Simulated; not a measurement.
Timings for BHOF2: PBE, CCSD(T) and more

BHOF2 has 5 atoms, and is taken here as neutral and with spin multiplicity 1. A run at the CCSD(T)/def2-TZVPP level (138 basis functions) finished in 23 s, on 2 threads of an Intel Xeon Platinum 8259CL (Cascade Lake). Every run below took under a minute.

Neighbour distances: B–F 1.28 Å, B–O 1.21 Å, F–H 0.93 Å. No bond of normal length joins BOF and HF, which come within 1.73 Å. Single points, computed with an electronic-structure code. Each run used 2 threads of an Intel Xeon Platinum 8259CL (Cascade Lake).

Method     Basis                       Energy (hartree)  Correlation energy (hartree)  HOMO–LUMO gap (eV)  Wall time  Notes
BLYP-D4    def2-TZVPP (138 functions)  −300.57225        –                             –                   1.5 s
PBE-D4     def2-TZVPP (138 functions)  −300.28926        –                             –                   1.4 s
B97M-V     def2-TZVPP (138 functions)  −300.50674        –                             –                   4.2 s
r²SCAN-D4  def2-TZVPP (138 functions)  −300.45685        –                             –                   2.5 s
HF         STO-3G (21 functions)       −294.90854        –                             –                   0.15 s
B3LYP-D4   def2-TZVPP (138 functions)  −300.60454        –                             –                   2.1 s
PBE0-D4    def2-TZVPP (138 functions)  −300.28699        –                             9.33                1.7 s
ωB97M-V    def2-TZVPP (138 functions)  −300.51679        –                             –                   4.9 s
PBE-QIDH   def2-TZVPP (138 functions)  −300.25080        –                             –                   3.3 s      4 frozen orbitals
MP2        def2-QZVPP (258 functions)  −300.16957        −0.91326                      –                   11 s       4 frozen orbitals
RPA@PBE    def2-TZVPP (138 functions)  −300.44544        −1.24792                      –                   3.2 s      4 frozen orbitals
CCSD(T)    def2-TZVPP (138 functions)  −300.10648        −0.86467                      –                   23 s       4 frozen orbitals

On like hardware and at like settings, PBE-QIDH/def2-TZVPP took about 2.3 times as long as PBE-D4/def2-TZVPP, RPA@PBE/def2-TZVPP about 2.3 times and CCSD(T)/def2-TZVPP about 16 times. No ratio to PBE-D4/def2-TZVPP is drawn for MP2/def2-QZVPP, since the runs differ in settings.

The CCSD(T)/def2-TZVPP run was launched with:
    dft run in.yaml --threads 2 --pin off --events-out ev --progress --plain --max-ram 4352MiB

Each time is the wall time of a single run on a shared host, where other jobs can slow it. The program was a development build of December 2026, and later builds may differ in speed. Unless noted, its times include a search for a lower state from other starts. Results belong to these settings; their convergence is not shown here.
